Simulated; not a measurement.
# Timings for B2SiNH3: HF and r²SCAN

B2SiNH3 (SMILES B[B-]1=[Si]=[NH+]1) has 7 atoms, and is taken here as neutral and with spin multiplicity 1. A run at the r²SCAN-D4/def2-SVP level (75 basis functions) took 1.9 s, on 1 thread of an Arm Neoverse V1. Every run below took under ten seconds.

Neighbour distances include: Si–N 1.74 Å, B–Si 2.00 Å, B–N 1.40 Å, B–B 1.57 Å. Single points, computed with an electronic-structure code. Each run used 1 thread of an Arm Neoverse V1.
- r²SCAN-D4 (def2-SVP, 75 functions; no search from other starts): 1.9 s; energy −395.43416 hartree
- HF (STO-3G, 27 functions): 0.14 s; energy −389.78147 hartree

No ratio is drawn from the two times, since the runs differ in settings.

The r²SCAN-D4/def2-SVP run was launched with `dft run input.yaml --threads 1 --pin off --max-ram 2610MiB --events-out events.jsonl --progress --plain --runs-dir runs`.

Times are wall-clock times, each measured once on a host shared with other jobs, which makes it rough. The program was a development build of December 2026, and later builds may differ in speed. Unless noted, its times include a search for a lower state from other starts. Results belong to these settings; their convergence is not shown here.
